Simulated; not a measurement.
# CH10AlBSi2 at 3 levels of theory: results, times and hardware

CH10AlBSi2 has 15 atoms, and is taken here as neutral and with spin multiplicity 1. A run at the CCSD(T)/def2-SVP level (132 basis functions) took 15 s, on 2 threads of an Arm Neoverse V2. Every run below took under a minute.

Neighbour distances include: Si–C 1.90 to 1.98 Å, Al–C 2.08 Å, B–Si 1.92 Å, Al–B 2.19 Å. Single points, run with an electronic-structure code. Each one ran with 2 threads of an Arm Neoverse V2.
- MP2 (def2-TZVPP, 328 functions; 17 frozen orbitals): 11 s; energy −888.80854 hartree, correlation energy −0.64700 hartree
- CCSD(T) (def2-SVP, 132 functions; 17 frozen orbitals): 15 s; energy −888.42542 hartree, correlation energy −0.62352 hartree

No cost ratio is given, since the runs differ in settings.

Another geometry was used too. Neighbour distances include: Si–C 1.89 to 1.97 Å, Al–C 2.07 Å, B–Si 1.91 Å, Al–B 2.24 Å. Single point, run with an electronic-structure code. Settings: def2-SVP (132 functions); no search from other starts. r²SCAN-D4 took 3.6 s on 2 threads of an Arm Neoverse V2. Result: energy −889.91720 hartree.

The CCSD(T)/def2-SVP run was launched with `dft run input.yaml --threads 2 --pin off --max-ram 4350MiB --events-out events.jsonl --progress --plain --runs-dir runs`.

Each time is the wall time of a single run on a shared host, where other jobs can slow it. The program was a development build of December 2026, and later builds may differ in speed. Unless noted, its times include a search for a lower state from other starts. The results hold for the settings shown, and need not be converged.
